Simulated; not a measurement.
How long does HSE06 take for Si25O48?

The system is a supercell of composition Si25O48 with a charge of +1 per cell. A run at the HSE06 level (73 atoms, 1×1×1 shifted k mesh) took 39 s, on one NVIDIA GB300 GPU and 8 threads of an Arm Neoverse V2. Every run below took under a minute.

Cell: 73 atoms, edges of 9.902, 9.902 and 10.886 Å, angles of 90°, 90° and 120°, 12.66 Å³ per atom. Single point with forces, populations and analysis of states, run with an electronic-structure code. Settings: plane waves to 420 eV with PAW; a 1×1×1 shifted k mesh; spin-polarised; symmetry off. HSE06 took 39 s on one NVIDIA GB300 GPU and 8 threads of an Arm Neoverse V2. Result: gap 2.28 eV, largest force 0.342 eV/Å, net moment 1.00 μB.

Starting cell: 73 atoms, edges of 9.902, 9.902 and 10.886 Å, angles of 90°, 90° and 120°, 12.66 Å³ per atom. Its atoms' positions may differ from those above. Relaxation of the atoms, run with an electronic-structure code. Further output: populations. Settings: plane waves to 420 eV with PAW; a 1×1×1 shifted k mesh; spin-polarised; symmetry off. PBEsol took 17 s on one NVIDIA GB300 GPU and 8 threads of an Arm Neoverse V2. Result: gap 0.89 eV, net moment 1.00 μB.

The HSE06 run was launched with:
    dft run in.yaml --threads 8 --pin off --max-ram 118750MiB --runs-dir r --events-out ev --progress --plain --backend cuda --devices 0,

Each time is the wall time of a single run on a shared host, where other jobs can slow it. Other jobs may have used the GPU too. The times of the program are those of a development build of December 2026. With spin, its times can include a search for a lower state. Gaps lie between the cell's highest filled and lowest empty level on the k mesh. The 1×1×1 mesh is coarse, and a denser one would cost more. Results belong to these settings; their convergence is not shown here.
